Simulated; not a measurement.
# C4H14O5Si: results and run times by method

C4H14O5Si has 24 atoms, and is taken here as neutral and with spin multiplicity 1. A run at the CCSD(T)/def2-TZVPP level took 57 s, on one NVIDIA H100 GPU and 4 threads of an AMD EPYC 7R13 (Zen 3). Every run below took under a minute.

Neighbour distances: Si–O 1.66 to 1.89 Å, C–O 1.39 to 1.41 Å, O–H 0.97 to 1.20 Å, C–H 1.10 to 1.11 Å. The geometry comes from a search for a transition state. Single points, computed with an electronic-structure code. Settings: def2-TZVPP. Each one ran with one NVIDIA H100 GPU and 4 threads of an AMD EPYC 7R13 (Zen 3).

| Method | Energy (hartree) | Dipole (D) | Wall time | Notes |
| --- | --- | --- | --- | --- |
| PBE-D4 | −826.06697 | 1.61 | 8.7 s | also forces |
| r²SCAN-D4 | −826.52272 | 1.67 | 10 s | also forces |
| B3LYP-D4 | −826.88423 | 1.75 | 9.9 s | also forces |
| PBE0-D4 | −826.11659 | 1.73 | 10 s | also forces |
| ωB97M-V | −826.60279 | 1.76 | 11 s | also forces |
| B2PLYP | −826.30792 | – | 8.9 s |  |
| MP2 | −825.25818 | – | 5.0 s |  |
| CCSD(T) | −825.39672 | – | 57 s |  |

No ratio to PBE-D4 is drawn for the higher levels, because of different settings or a GPU on a shared host.

Each time is the wall time of a single run on a shared host, where other jobs can slow it. Other jobs may have used the GPU too. The program was a development build of December 2026, and later builds may differ in speed. Unless noted, its times include a search for a lower state from other starts. Results belong to these settings; their convergence is not shown here.
